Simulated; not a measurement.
# Timings for C4H9Al: LDA, CCSD(T) and more

C4H9Al has 14 atoms, and is taken here as neutral and with spin multiplicity 1. A run at the CCSD(T)/def2-TZVPP level (292 basis functions) finished in 1.9 min, on 4 threads of an Intel Xeon Platinum 8488C (Sapphire Rapids).

Neighbour distances: Al–C 1.95 to 2.40 Å, C–C 1.37 to 1.44 Å, Al–H 1.58 Å, C–H 1.08 to 1.09 Å. Single points, computed with an electronic-structure code. Each run used 4 threads of an Intel Xeon Platinum 8488C (Sapphire Rapids).

| Method | Basis | Energy (hartree) | Correlation energy (hartree) | HOMO–LUMO gap (eV) | Dipole (D) | Wall time | Notes |
| --- | --- | --- | --- | --- | --- | --- | --- |
| LDA | def2-TZVPP (292 functions) | −397.75747 | – | 4.17 | – | 1.2 s |  |
| BLYP-D4 | def2-TZVPP (292 functions) | −400.24916 | – | 4.17 | – | 1.9 s |  |
| B97M-V | def2-TZVPP (292 functions) | −400.27047 | – | 4.63 | – | 6.0 s |  |
| r²SCAN-D4 | def2-TZVPP (292 functions) | −400.19515 | – | 4.57 | 1.31 | 3.4 s | also forces |
| BHLYP-D4 | def2-TZVPP (292 functions) | −400.22536 | – | 8.02 | – | 2.6 s |  |
| HSE06-D4 | def2-TZVPP (292 functions) | −399.99614 | – | 5.35 | – | 2.8 s |  |
| PBE0-D4 | def2-TZVPP (292 functions) | −400.01286 | – | 6.12 | – | 2.4 s |  |
| PBE-QIDH | def2-TZVPP (292 functions) | −399.89238 | – | – | – | 5.5 s | 9 frozen orbitals |
| MP2 | def2-QZVPP (568 functions) | −399.50217 | −0.82011 | – | – | 23 s | 9 frozen orbitals |
| RPA@PBE | def2-TZVPP (292 functions) | −399.93770 | −1.32116 | – | – | 4.6 s | 9 frozen orbitals |
| CCSD(T) | def2-TZVPP (292 functions) | −399.52522 | −0.85756 | – | – | 1.9 min | 9 frozen orbitals |

At the same numerical settings on the same kind of machine, PBE-QIDH/def2-TZVPP took about 4.6 times as long as LDA/def2-TZVPP, RPA@PBE/def2-TZVPP about 3.8 times and CCSD(T)/def2-TZVPP about 94 times. No ratio to LDA/def2-TZVPP is drawn for r²SCAN-D4/def2-TZVPP or MP2/def2-QZVPP, since the runs differ in settings.

The CCSD(T)/def2-TZVPP run was launched with `dft run in.yaml --threads 4 --pin off --events-out ev --progress --plain --max-ram 10444MiB`.

Each time is the wall time of a single run on a shared host, where other jobs can slow it. The times of the program are those of a development build of December 2026. Unless noted, its times include a search for a lower state from other starts. Results belong to these settings; their convergence is not shown here.
